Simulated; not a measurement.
How long does CCSD(T) take for InSiNH5F3?

InSiNH5F3 (SMILES [NH3+][InH2-][Si](F)(F)F) has 11 atoms, and is taken here as neutral and with spin multiplicity 1. A run at the CCSD(T)/def2-SVP level (125 basis functions) took 22 s, on 2 threads of an Intel Xeon 6975P-C (Granite Rapids). Every run below took under a minute.

Neighbour distances include: In–Si 2.58 Å, In–N 2.38 Å, Si–F 1.62 to 1.64 Å, In–H 1.73 Å. Single points, computed with an electronic-structure code. Settings: core potential. Each run used 2 threads of an Intel Xeon 6975P-C (Granite Rapids).

Method   Basis                       Energy (hartree)  Correlation energy (hartree)  Wall time  Notes
MP2      def2-TZVPP (286 functions)  −835.60859        −1.39519                      8.4 s      13 frozen orbitals
CCSD(T)  def2-SVP (125 functions)    −834.62328        −0.98684                      22 s       13 frozen orbitals

No ratio is drawn from the two times, since the runs differ in settings.

Another geometry was used too. Neighbour distances include: In–Si 2.54 Å, In–N 2.40 Å, Si–F 1.60 to 1.61 Å, In–H 1.71 Å. Single point, computed with an electronic-structure code. Settings: def2-SVP (125 functions); no search from other starts; core potential. r²SCAN-D4 took 1.4 s on 2 threads of an Intel Xeon 6975P-C (Granite Rapids). Result: energy −836.62023 hartree, HOMO–LUMO gap 5.38 eV.

The CCSD(T)/def2-SVP run was launched with:
    dft run input.yaml --threads 2 --pin off --max-ram 5220MiB --events-out events.jsonl --progress --plain --runs-dir runs

Each time is the wall time of a single run on a shared host, where other jobs can slow it. The times of the program are those of a development build of December 2026. Unless noted, its times include a search for a lower state from other starts. The results hold for the settings shown, and need not be converged.
